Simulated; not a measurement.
# How long does CCSD(T) take for CH4NTe?

CH4NTe (SMILES C=[NH+][TeH]) has 7 atoms, and is taken here with a charge of +1 and with spin multiplicity 1. A run at the CCSD(T)/def2-TZVP level (136 basis functions) finished in 26 s, on 2 threads of an Intel Xeon at 2.5 GHz (Skylake/Cascade Lake). Every run below took under a minute.

Neighbour distances include: N–Te 2.09 Å, C–N 1.27 Å, Te–H 1.66 Å, N–H 1.02 Å. Single points, run with an electronic-structure code. Settings: core potential. Each one ran with 2 threads of an Intel Xeon at 2.5 GHz (Skylake/Cascade Lake).
- PBE0 (def2-TZVPD, 169 functions; also forces): 4.5 s; energy −362.92277 hartree, HOMO–LUMO gap 4.33 eV
- CCSD(T) (def2-TZVP, 136 functions; 6 frozen orbitals): 26 s; energy −362.24328 hartree, correlation energy −0.83103 hartree

No ratio is drawn from the two times, since the runs differ in settings.

Another geometry was used too. Neighbour distances include: N–Te 2.08 Å, C–N 1.27 Å, Te–H 1.63 Å, N–H 1.02 Å. Single point, computed with an electronic-structure code. Settings: def2-SVP (74 functions); no search from other starts; core potential. r²SCAN-D4 took 2.0 s on 2 threads of an Intel Xeon at 2.5 GHz (Skylake/Cascade Lake). Result: energy −362.95094 hartree.

The CCSD(T)/def2-TZVP run was launched with `dft run input.yaml --threads 2 --pin off --max-ram 4350MiB --events-out events.jsonl --progress --plain --runs-dir runs`.

Times are wall-clock times, each measured once on a host shared with other jobs, which makes it rough. The program was a development build of December 2026, and later builds may differ in speed. Unless noted, its times include a search for a lower state from other starts. Results belong to these settings; their convergence is not shown here.
